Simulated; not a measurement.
# ZnSi2N at 2 levels of theory: results, times and hardware

The system is a crystal of composition ZnSi2N. A run at the r²SCAN level (8 atoms, 8×6×6 k mesh) finished in 3.8 min, on 1 thread of an Intel Xeon 6975P-C (Granite Rapids).

Cell: 8 atoms, space group Pmm2, edges of 3.709, 5.816 and 5.509 Å, angles of 90°, 14.85 Å³ per atom. Single points with forces, stress, bands on a path, DOS, Bader charges and populations, computed with an electronic-structure code. Settings: an 8×6×6 k mesh; no spin polarisation. Hardware for each run: 1 thread of an Intel Xeon 6975P-C (Granite Rapids).

| Method | Basis | Gap (eV) | Pressure (GPa) | Largest force (eV/Å) | Wall time | Notes |
| --- | --- | --- | --- | --- | --- | --- |
| PBE | PAW, 420 eV | none | 0.0 | 0.004 | 2.5 min |  |
| r²SCAN | PAW, 500 eV | none | −2.8 | 0.232 | 3.8 min | also fields on a grid |

No ratio is drawn from the two times, since the runs differ in settings.

The r²SCAN run was launched with `dft run input.yaml --threads 1 --pin off --max-ram 2560MiB --backend cpu --events-out ev --progress --plain --runs-dir out`.

Each time is the wall time of a single run on a shared host, where other jobs can slow it. The program was a development build of December 2026, and later builds may differ in speed. The results hold for the settings shown, and need not be converged.
